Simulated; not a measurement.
# What r²SCAN and CCSD(T) cost for C6H5NO2

C6H5NO2 (SMILES COc1occc1C#N) has 14 atoms, and is taken here as neutral and with spin multiplicity 1. A run at the CCSD(T)/def2-SVP level (151 basis functions) took 3.0 min, on 2 threads of an AMD EPYC (Zen 3). Every run below took under five minutes.

Neighbour distances: C–O 1.32 to 1.43 Å, C–N 1.17 Å, C–C 1.36 to 1.45 Å, C–H 1.09 to 1.10 Å. Single points, run with an electronic-structure code. Hardware for each run: 2 threads of an AMD EPYC (Zen 3).
- MP2 (def2-TZVPP, 349 functions; 9 frozen orbitals): 45 s; energy −436.00101 hartree, correlation energy −1.59140 hartree
- CCSD(T) (def2-SVP, 151 functions; 9 frozen orbitals): 3.0 min; energy −435.29235 hartree, correlation energy −1.38395 hartree

No ratio is drawn from the two times, since the runs differ in settings.

Another geometry was used too. Neighbour distances: C–O 1.33 to 1.42 Å, C–N 1.15 Å, C–C 1.35 to 1.43 Å, C–H 1.07 to 1.09 Å. Single point, run with an electronic-structure code. Settings: def2-SVP (151 functions); no search from other starts. r²SCAN-D4 took 6.0 s on 2 threads of an AMD EPYC (Zen 3). Result: energy −436.22887 hartree, HOMO–LUMO gap 4.61 eV.

The CCSD(T)/def2-SVP run was launched with `dft run input.yaml --threads 2 --pin off --max-ram 5220MiB --events-out events.jsonl --progress --plain --runs-dir runs`.

Each time is the wall time of a single run on a host shared with other jobs, which makes it rough. The program was a development build of December 2026, and later builds may differ in speed. Unless noted, its times include a search for a lower state from other starts. Results belong to these settings; their convergence is not shown here.
